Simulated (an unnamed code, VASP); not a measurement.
# Tl2S2 at 3 levels of theory: results, times and hardware

The system is a slab of composition Tl2S2. A run at the HSE06 level (4 atoms, 6×6×1 k mesh) needed 77 s in the unnamed code, on one NVIDIA H100 GPU and 2 threads of an AMD EPYC 7R13 (Zen 3).

Cell: 4 atoms, edges of 4.001, 4.001 and 33.655 Å, angles of 90°, 90° and 120°. Single points with forces, stress and bands on a path, computed with the unnamed code. Settings: no spin polarisation.

| Method | Basis | k mesh | Gap (eV) | Largest force (eV/Å) | Wall time | Hardware |
| --- | --- | --- | --- | --- | --- | --- |
| PBE | PAW, 420 eV | 12×12×1 | 0.82 | 0.180 | 14 s | 4 threads, Intel Xeon at 2.5 GHz (Skylake/Cascade Lake) |
| r²SCAN | PAW, 500 eV | 12×12×1 | 1.03 | 0.001 | 32 s | 4 threads, Intel Xeon at 2.5 GHz (Skylake/Cascade Lake) |
| HSE06 | PAW, 420 eV | 6×6×1 | 1.43 | 0.183 | 77 s | 1 × NVIDIA H100 + 2 threads, AMD EPYC 7R13 (Zen 3) |

No ratio to PBE is drawn for r²SCAN or HSE06, since the runs differ in hardware or settings.

The cell is the same as above. Single points with forces and stress, run with VASP 6.6.1. Settings: a 6×6×1 k mesh; no spin polarisation.

| Method | Basis | Gap (eV) | Largest force (eV/Å) | Hardware | Notes |
| --- | --- | --- | --- | --- | --- |
| PBE | PAW (S, Tl_d), 400 eV | 0.83 | 0.179 | 1 MPI rank, Intel Xeon | also fields on a grid |
| r²SCAN | PAW (S, Tl_d), 440 eV | 1.04 | 0.002 | 1 MPI rank, Intel Xeon |  |
| HSE06 | PAW (S, Tl_d), 400 eV | 1.44 | 0.180 | 4 MPI ranks, Intel Xeon Platinum 8375C (Ice Lake) |  |

From PBE to HSE06 the gap goes from 0.83 to 1.44 eV.

Each step of the HSE06 (VASP) run was launched with `mpirun -np 4 vasp_std > vasp.out`.

Each time is the wall time of a single run on a host shared with other jobs, which makes it rough. Other jobs may have used the GPU too. The times of the unnamed code are those of a development build of December 2026. Gaps lie between the cell's highest filled and lowest empty level on the k mesh. The results hold for the settings shown, and need not be converged.
